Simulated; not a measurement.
# Timings for Al12P12: PBE, RPA@PBE and more

Al12P12 has 24 atoms, and is taken here as neutral and with spin multiplicity 1. A run at the RPA@PBE/def2-SVP level (432 basis functions) took 6.5 s, on one NVIDIA H100 GPU and 2 threads of an AMD EPYC 7R13 (Zen 3), building on an earlier run. Every run below took under a minute.

Neighbour distances: Al–P 2.31 to 2.43 Å, Al–Al 2.89 Å. Single points, run with an electronic-structure code. Settings: no search from other starts. Each one ran with one NVIDIA H100 GPU and 2 threads of an AMD EPYC 7R13 (Zen 3).

| Method | Basis | Energy (hartree) | Correlation energy (hartree) | HOMO–LUMO gap (eV) | Wall time | Notes |
| --- | --- | --- | --- | --- | --- | --- |
| PBE-D4 | def2-TZVP (888 functions) | −7003.16382 | – | 1.20 | 7.0 s | density fitting; started from an earlier run |
| r²SCAN-D4 | def2-SVP (432 functions) | −7003.57679 | – | 1.60 | 7.5 s | density fitting; started from an earlier run |
| HF | 6-31G (312 functions) | −6991.48530 | – | 6.98 | 3.9 s |  |
| B3LYP-D4 | 6-31G (312 functions) | −7005.83202 | – | 2.37 | 5.5 s |  |
| PBE0-D4 | def2-TZVP (888 functions) | −7003.74850 | – | 2.61 | 11 s | density fitting; started from an earlier run |
| MP2 | def2-SVP (432 functions) | −6992.49620 | −2.16907 | – | 3.7 s | 120 frozen orbitals; started from an earlier run |
| RPA@PBE | def2-SVP (432 functions) | −6993.56418 | −3.47156 | – | 6.5 s | 120 frozen orbitals; started from an earlier run |

No ratio to PBE-D4/def2-TZVP is drawn for the higher levels, because of different settings or a start from an earlier run.

The RPA@PBE/def2-SVP run was launched with `dft run in.yaml --threads 2 --pin off --events-out ev --progress --plain --max-ram 22528MiB --backend cuda --devices 0, --max-vram 18GiB`.

Each time is the wall time of a single run on a host shared with other jobs, which makes it rough. Other jobs may have used the GPU too. The program was a development build of December 2026, and later builds may differ in speed. The results hold for the settings shown, and need not be converged.
